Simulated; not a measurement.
# How long does r²SCAN take for LuAu3?

The system is a crystal of composition LuAu3. A run at the r²SCAN level (4 atoms, 8×8×8 k mesh) needed 10 s, on 2 threads of an Arm Neoverse V2.

Cell: 4 atoms, space group Pm-3m, edges of 4.305 Å, angles of 90°, 19.95 Å³ per atom. Single points with forces, stress and populations, computed with an electronic-structure code. Settings: an 8×8×8 k mesh; no spin polarisation. Hardware for each run: 2 threads of an Arm Neoverse V2.

| Method | Basis | Gap (eV) | Pressure (GPa) | Wall time | Notes |
| --- | --- | --- | --- | --- | --- |
| LDA | PAW, 420 eV | none | −9.9 | 5.0 s |  |
| PBEsol | PAW, 420 eV | none | −6.2 | 4.5 s |  |
| r²SCAN | PAW, 500 eV | none | −3.0 | 10 s | also fields on a grid |

No ratio to LDA is drawn for r²SCAN, since the runs differ in settings.

The r²SCAN run was launched with `dft run input.yaml --threads 2 --pin off --max-ram 2662MiB --backend cpu --events-out ev --progress --plain --runs-dir out`.

Each time is the wall time of a single run on a shared host, where other jobs can slow it. The times of the program are those of a development build of December 2026. Results belong to these settings; their convergence is not shown here.
